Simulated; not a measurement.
# The cost of calculations on SnSi4N2H14

SnSi4N2H14 has 21 atoms, and is taken here with a charge of +1 and with spin multiplicity 2. A run at the MP2/x2c-TZVPPall level (486 basis functions) took 20 s, on one NVIDIA H100 GPU and 4 threads of an AMD EPYC 7R13 (Zen 3). Every run below took under a minute.

Neighbour distances: Sn–N 2.03 Å, Si–N 1.73 Å, Sn–H 1.70 Å, Si–H 1.49 Å. Single point with forces, computed with an electronic-structure code. Settings: x2c-TZVPPall (486 functions); unrestricted; no search from other starts. MP2 (no frozen orbitals) took 20 s on one NVIDIA H100 GPU and 4 threads of an AMD EPYC 7R13 (Zen 3). Result: energy −7451.04183 hartree, correlation energy −2.01460 hartree.

Another geometry was used too. Neighbour distances: Sn–N 2.00 to 2.02 Å, Si–N 1.71 to 1.74 Å, Sn–H 1.72 to 1.75 Å, Si–H 1.41 to 1.55 Å. The geometry need not be a minimum. Single point, computed with an electronic-structure code. Settings: def2-TZVPD (428 functions); unrestricted; core potential. r²SCANh-D3(BJ) took 26 s on one NVIDIA H100 GPU and 4 threads of an AMD EPYC 7R13 (Zen 3). Result: energy −1489.91055 hartree.

The MP2/x2c-TZVPPall run was launched with `dft run in.yaml --threads 4 --pin off --events-out ev --progress --plain --max-ram 41984MiB --backend cuda --devices 0, --max-vram 37GiB`.

Times are wall-clock times, each measured once on a shared host, where other jobs can slow it. Other jobs may have used the GPU too. The times of the program are those of a development build of December 2026. Unless noted, its times include a search for a lower state from other starts. Results belong to these settings; their convergence is not shown here.
